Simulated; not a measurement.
# The cost of calculations on C6H6O2

C6H6O2 (SMILES C=C1CC(=O)CC1=O) has 14 atoms, and is taken here as neutral and with spin multiplicity 1. A run at the CCSD(T)/def2-SVP level (142 basis functions) took 93 s, on 2 threads of an Intel Xeon at 2.5 GHz (Skylake/Cascade Lake). Every run below took under five minutes.

Neighbour distances: C–O 1.20 to 1.21 Å, C–C 1.34 to 1.54 Å, C–H 1.09 to 1.10 Å. Single points, computed with an electronic-structure code. Each run used 2 threads of an Intel Xeon at 2.5 GHz (Skylake/Cascade Lake).
- MP2 (def2-TZVPP, 332 functions; 8 frozen orbitals): 48 s; energy −381.95301 hartree, correlation energy −1.39972 hartree
- CCSD(T) (def2-SVP, 142 functions; 8 frozen orbitals): 93 s; energy −381.34875 hartree, correlation energy −1.23142 hartree

No cost ratio is given, since the runs differ in settings.

Another geometry was used too. Neighbour distances: C–O 1.20 Å, C–C 1.33 to 1.52 Å, C–H 1.08 to 1.09 Å. Single point, computed with an electronic-structure code. Settings: def2-SVP (142 functions); no search from other starts. r²SCAN-D4 took 5.1 s on 2 threads of an Intel Xeon at 2.5 GHz (Skylake/Cascade Lake). Result: energy −382.17662 hartree, HOMO–LUMO gap 2.94 eV.

The CCSD(T)/def2-SVP run was launched with `dft run input.yaml --threads 2 --pin off --max-ram 5220MiB --events-out events.jsonl --progress --plain --runs-dir runs`.

Times are wall-clock times, each measured once on a host shared with other jobs, which makes it rough. The times of the program are those of a development build of December 2026. Unless noted, its times include a search for a lower state from other starts. The results hold for the settings shown, and need not be converged.
